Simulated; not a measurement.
# Timings for CH6B2: PBE, CCSD(T) and more

CH6B2 has 9 atoms, and is taken here as neutral and with spin multiplicity 1. A run at the CCSD(T)/def2-TZVPP level (177 basis functions) took 8.5 s, on 2 threads of an Intel Xeon 6975P-C (Granite Rapids). Every run below took under ten seconds.

Neighbour distances: B–C 1.53 Å, B–B 1.53 Å, C–H 1.09 to 1.10 Å, B–H 1.20 to 1.41 Å. Single points, run with an electronic-structure code. Settings: def2-TZVPP (177 functions). Each run used 2 threads of an Intel Xeon 6975P-C (Granite Rapids).
- PBE-D4: 0.70 s; energy −91.24106 hartree
- r²SCAN-D4: 1.2 s; energy −91.32657 hartree
- B3LYP-D4: 0.95 s; energy −91.41458 hartree
- PBE0-D4: 0.90 s; energy −91.26467 hartree, HOMO–LUMO gap 6.19 eV
- ωB97M-V: 2.4 s; energy −91.32333 hartree
- CCSD(T) (3 frozen orbitals): 8.5 s; energy −91.15047 hartree, correlation energy −0.45324 hartree

On like hardware and at like settings, ωB97M-V took about 2.0 times as long as r²SCAN-D4, and CCSD(T) about 7.1 times. No ratio to r²SCAN-D4 is drawn for B3LYP-D4 or PBE0-D4, because of a very short run.

The CCSD(T) run was launched with `dft run in.yaml --threads 2 --pin off --events-out ev --progress --plain --max-ram 4352MiB`.

Times are wall-clock times, each measured once on a host shared with other jobs, which makes it rough. The times of the program are those of a development build of December 2026. Unless noted, its times include a search for a lower state from other starts. The results hold for the settings shown, and need not be converged.
